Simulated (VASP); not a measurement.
Timings for TmIn3: PBE, r²SCAN and more

The system is a crystal of composition TmIn3. A run at the r²SCAN level (4 atoms, 6×6×6 k mesh) needed 13 min in VASP, with 1 MPI rank on an Intel Xeon (Emerald Rapids).

Cell: 4 atoms, space group Pm-3m, edges of 4.549 Å, angles of 90°, 23.53 Å³ per atom. Single points, run with VASP 6.6.1. Settings: a 6×6×6 k mesh.

Method  Basis                   Gap (eV)  Pressure (GPa)  Net moment (μB)  Wall time  Hardware                                 Notes
LDA+U   PAW (In_d, Tm), 600 eV  none      −1.7            –                6.9 min    1 MPI rank, AMD EPYC (Zen 3)             U = 7 eV on Tm; no spin polarisation; also fields on a grid
PBE+U   PAW (In_d, Tm), 600 eV  none      5.6             1.10             26 min     1 MPI rank, AMD EPYC 9R14 (Zen 4)        U = 6 eV on Tm; spin-polarised; also populations
r²SCAN  PAW (In_d, Tm), 800 eV  none      2.8             1.45             13 min     1 MPI rank, Intel Xeon (Emerald Rapids)  spin-polarised; also populations

No ratio to PBE+U is drawn for r²SCAN, since the runs differ in hardware and settings. The time of r²SCAN includes a first step with PBE, which took 5.0 min.

Each step of the r²SCAN run was launched with:
    mpirun -np 1 vasp_std > vasp.out

Times are wall-clock times, each measured once on a shared host, where other jobs can slow it. Some runs may not have reached the lowest state. The results hold for the settings shown, and need not be converged.
